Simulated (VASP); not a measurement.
How long does r²SCAN take for ScRu3?

The system is a crystal of composition ScRu3. A relaxation of cell and atoms at the r²SCAN+rVV10 level (4 atoms, 10×10×10 k mesh) finished in 1.8 h in VASP, with 1 MPI rank on an AMD EPYC (Zen 5).

Starting cell: 4 atoms, space group I4/mmm, edges of 4.876 Å, angles of 132.9°, 132.9° and 68.8°, 15.28 Å³ per atom. Relaxations of cell and atoms, run with VASP 6.6.1. Settings: no spin polarisation.

Method        Basis                       k mesh    Relaxed volume (Å³/atom)  Gap (eV)  Wall time  Hardware
PBE           PAW (Ru_pv, Sc_sv), 500 eV  10×10×10  15.17                     none      15 min     1 MPI rank, AMD EPYC (Zen 5)
PBEsol        PAW (Ru_pv, Sc_sv), 600 eV  7×7×7     14.61                     none      3.6 min    1 MPI rank, Intel Xeon 6975P-C (Granite Rapids)
r²SCAN+rVV10  PAW (Ru_pv, Sc_sv), 600 eV  10×10×10  14.83                     none      1.8 h      1 MPI rank, AMD EPYC (Zen 5)

No ratio to PBE is drawn for r²SCAN+rVV10, since the runs differ in settings. The time of r²SCAN+rVV10 includes a first step with PBE, which took 3.4 min.

Each step of the r²SCAN+rVV10 run was launched with:
    mpirun -np 1 vasp_std > vasp.out

Each time is the wall time of a single run on a shared host, where other jobs can slow it. Results belong to these settings; their convergence is not shown here.
